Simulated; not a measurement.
C6H9: results and run times by method

C6H9 has 15 atoms, and is taken here as neutral and with spin multiplicity 2. A run at the B2PLYP/def2-TZVPPD level took 38 s, on 8 threads of an AMD EPYC (Zen 3). Every run below took under a minute.

Neighbour distances: C–C 1.38 to 1.50 Å, C–H 1.08 Å. Single points, computed with an electronic-structure code. Settings: def2-TZVPPD; unrestricted. Hardware for each run: 8 threads of an AMD EPYC (Zen 3).

Method     Energy (hartree)  Wall time  Notes
LDA        −231.83728        8.5 s
PBE-D4     −233.73311        12 s
r²SCAN-D4  −233.90776        22 s
B3LYP-D4   −234.07384        22 s
PBE0-D4    −233.76791        20 s
ωB97M-V    −233.92378        46 s
B2PLYP     −233.82195        38 s       6 frozen orbitals

No ratio to PBE-D4 is drawn for the higher levels, because of searches for a lower state.

The B2PLYP run was launched with:
    dft run input.yaml --threads 8 --pin off --max-ram 22528MiB --backend cpu --events-out ev --progress --plain --runs-dir out

Each time is the wall time of a single run on a host shared with other jobs, which makes it rough. The times of the program are those of a development build of December 2026. Unless noted, its times include a search for a lower state from other starts. The results hold for the settings shown, and need not be converged.
